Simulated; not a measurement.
# InH5SO3: results and run times by method

InH5SO3 (SMILES O[SH+][InH-]([OH])[OH]) has 10 atoms, and is taken here as neutral and with spin multiplicity 1. A run at the CCSD(T)/def2-SVP level (111 basis functions) took 23 s, on 2 threads of an Arm Neoverse V2.

Neighbour distances include: In–S 2.77 Å, In–O 2.00 to 2.03 Å, S–O 1.66 Å, In–H 1.74 Å. Single points, run with an electronic-structure code. Settings: core potential. Each one ran with 2 threads of an Arm Neoverse V2.

| Method | Basis | Energy (hartree) | Correlation energy (hartree) | Wall time | Notes |
| --- | --- | --- | --- | --- | --- |
| MP2 | def2-TZVPP (255 functions) | −815.56674 | −1.22106 | 9.3 s | 12 frozen orbitals |
| CCSD(T) | def2-SVP (111 functions) | −814.76435 | −0.86956 | 23 s | 12 frozen orbitals |

No ratio is drawn from the two times, since the runs differ in settings.

Another geometry was used too. Neighbour distances include: In–S 2.63 Å, In–O 1.96 to 2.00 Å, S–O 1.62 Å, In–H 1.68 Å. Single point, computed with an electronic-structure code. Settings: def2-SVP (111 functions); no search from other starts; core potential. r²SCAN-D4 took 2.8 s on 2 threads of an Arm Neoverse V2. Result: energy −816.62537 hartree, HOMO–LUMO gap 4.67 eV.

The CCSD(T)/def2-SVP run was launched with `dft run input.yaml --threads 2 --pin off --max-ram 5220MiB --events-out events.jsonl --progress --plain --runs-dir runs`.

Each time is the wall time of a single run on a shared host, where other jobs can slow it. The program was a development build of December 2026, and later builds may differ in speed. Unless noted, its times include a search for a lower state from other starts. The results hold for the settings shown, and need not be converged.
